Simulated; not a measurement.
# Hf3Si3 at 3 levels of theory: results, times and hardware

Hf3Si3 has 6 atoms, and is taken here with a charge of +1 and with spin multiplicity 2. A run at the PBE0-D4/def2-TZVP level (231 basis functions) needed 42 s, on 4 threads of an Arm Neoverse V2. Every run below took under five minutes.

Neighbour distances: Hf–Hf 2.76 to 3.24 Å, Hf–Si 2.52 to 2.72 Å, Si–Si 2.57 Å. Single points, run with an electronic-structure code. Settings: def2-TZVP (231 functions); unrestricted; no search from other starts; core potential. Each one ran with 4 threads of an Arm Neoverse V2.

| Method | Energy (hartree) | Wall time | Notes |
| --- | --- | --- | --- |
| PBE-D4 | −1011.90782 | 16 s | started from an earlier run |
| r²SCAN-D4 | −1012.22914 | 63 s | started from an earlier run |
| PBE0-D4 | −1011.84734 | 42 s |  |

No ratio to PBE-D4 is drawn for r²SCAN-D4 or PBE0-D4, because of different settings or a start from an earlier run. ⟨S²⟩ of the unrestricted determinant reaches 1.26, against 0.75 for a pure spin state.

The PBE0-D4 run was launched with `dft run in.yaml --threads 4 --pin off --events-out ev --progress --plain --max-ram 4787MiB`.

Each time is the wall time of a single run on a host shared with other jobs, which makes it rough. The times of the program are those of a development build of December 2026. The results hold for the settings shown, and need not be converged.
